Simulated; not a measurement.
# How long does r²SCAN take for SnF2?

The system is a periodic cell of composition SnF2. A relaxation of cell and atoms at the r²SCAN+rVV10 level (6 atoms, 4×4×6 k mesh) needed 2.3 min, on 2 threads of an Arm Neoverse N1.

Starting cell: 6 atoms, edges of 5.456, 5.490 and 3.796 Å, angles of 90°, 18.95 Å³ per atom. Relaxation of cell and atoms, run with an electronic-structure code. Settings: plane waves to 500 eV with PAW; a 4×4×6 k mesh; no spin polarisation. r²SCAN+rVV10 took 2.3 min on 2 threads of an Arm Neoverse N1. Result: relaxed volume 18.71 Å³/atom, gap 2.70 eV.

Starting cell: 6 atoms, space group Pnnm, edges of 5.396, 5.501 and 3.593 Å, angles of 90°, 17.78 Å³ per atom. Relaxation of cell and atoms, run with an electronic-structure code. Settings: plane waves to 420 eV with PAW; a 4×4×6 k mesh; no spin polarisation. PBEsol took 69 s on 2 threads of an Arm Neoverse N1. Result: relaxed volume 18.95 Å³/atom, gap 2.52 eV.

The r²SCAN+rVV10 run was launched with `dft run input.yaml --threads 2 --pin off --max-ram 2211MiB --backend cpu --events-out ev --progress --plain --runs-dir out`.

Times are wall-clock times, each measured once on a shared host, where other jobs can slow it. The program was a development build of December 2026, and later builds may differ in speed. Gaps are read on the k mesh, which can miss the band edges. Results belong to these settings; their convergence is not shown here.
